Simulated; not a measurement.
# Timings for C2H10AlNSi: LDA, CCSD(T) and more

C2H10AlNSi has 15 atoms, and is taken here as neutral and with spin multiplicity 1. A run at the CCSD(T)/def2-TZVPP level (317 basis functions) took 21 min, on 4 threads of an Arm Neoverse V1.

Neighbour distances include: Al–N 2.06 Å, Si–C 1.89 Å, Al–C 2.00 Å, C–N 1.51 Å. Single points, run with an electronic-structure code. Each one ran with 4 threads of an Arm Neoverse V1.

| Method | Basis | Energy (hartree) | Correlation energy (hartree) | HOMO–LUMO gap (eV) | Dipole (D) | Wall time | Notes |
| --- | --- | --- | --- | --- | --- | --- | --- |
| LDA | def2-TZVPP (317 functions) | −665.50897 | – | 4.44 | – | 2.2 s |  |
| revPBE-D4 | def2-TZVPP (317 functions) | −668.84335 | – | 4.58 | – | 3.5 s |  |
| B97M-V | def2-TZVPP (317 functions) | −668.83474 | – | 5.00 | – | 16 s |  |
| r²SCAN-D4 | def2-TZVPP (317 functions) | −668.83262 | – | 5.22 | 3.51 | 8.5 s | also forces |
| HSE06-D4 | def2-TZVPP (317 functions) | −668.55180 | – | 5.73 | – | 6.5 s |  |
| PBE0-D4 | def2-TZVPP (317 functions) | −668.57381 | – | 6.49 | – | 6.0 s |  |
| r²SCAN0-D4 | def2-TZVPP (317 functions) | −668.81339 | – | 6.93 | – | 9.5 s |  |
| B2PLYP | def2-TZVPP (317 functions) | −668.60197 | – | – | – | 11 s | 13 frozen orbitals |
| MP2 | def2-QZVPP (611 functions) | −667.77939 | −0.83471 | – | – | 52 s | 13 frozen orbitals |
| RPA@PBE | def2-TZVPP (317 functions) | −668.23626 | −1.37669 | – | – | 10 s | 13 frozen orbitals |
| CCSD(T) | def2-TZVPP (317 functions) | −667.79973 | −0.87764 | – | – | 21 min | 13 frozen orbitals |

On like hardware and at like settings, B2PLYP/def2-TZVPP took about 4.8 times as long as LDA/def2-TZVPP, RPA@PBE/def2-TZVPP about 4.5 times and CCSD(T)/def2-TZVPP about 580 times. No ratio to LDA/def2-TZVPP is drawn for r²SCAN-D4/def2-TZVPP or MP2/def2-QZVPP, since the runs differ in settings.

The CCSD(T)/def2-TZVPP run was launched with `dft run in.yaml --threads 4 --pin off --events-out ev --progress --plain --max-ram 10444MiB`.

Each time is the wall time of a single run on a host shared with other jobs, which makes it rough. The times of the program are those of a development build of December 2026. Unless noted, its times include a search for a lower state from other starts. Results belong to these settings; their convergence is not shown here.
